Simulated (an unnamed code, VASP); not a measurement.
# LiSiI5 at 2 levels of theory: results, times and hardware

The system is a crystal of composition LiSiI5. A relaxation of cell and atoms at the r²SCAN+rVV10 level (7 atoms, 6×6×6 k mesh) took 3.0 min in the unnamed code, on 4 threads of an Arm Neoverse V1.

Starting cell: 7 atoms, space group Immm, edges of 8.014 Å, angles of 145.8°, 105.8° and 84.3°, 38.69 Å³ per atom. Relaxation of cell and atoms, run with the unnamed code. Settings: plane waves to 500 eV with PAW; a 6×6×6 k mesh; no spin polarisation. r²SCAN+rVV10 took 3.0 min on 4 threads of an Arm Neoverse V1. Result: relaxed volume 39.54 Å³/atom, gap 0.28 eV.

The cell is the same as at the start above. Single point with forces and stress, run with VASP 6.6.1. Settings: plane waves to 520 eV with PAW (I, Li_sv, Si); a 4×4×4 k mesh; no spin polarisation; PBEsol. Result: gap 0.02 eV, largest force 0.015 eV/Å.

The r²SCAN+rVV10 run was launched with `dft run input.yaml --threads 4 --pin off --max-ram 4608MiB --backend cpu --events-out ev --progress --plain --runs-dir out`.

Each time is the wall time of a single run on a shared host, where other jobs can slow it. The times of the unnamed code are those of a development build of December 2026. Gaps are read on the k mesh, which can miss the band edges. The results hold for the settings shown, and need not be converged.
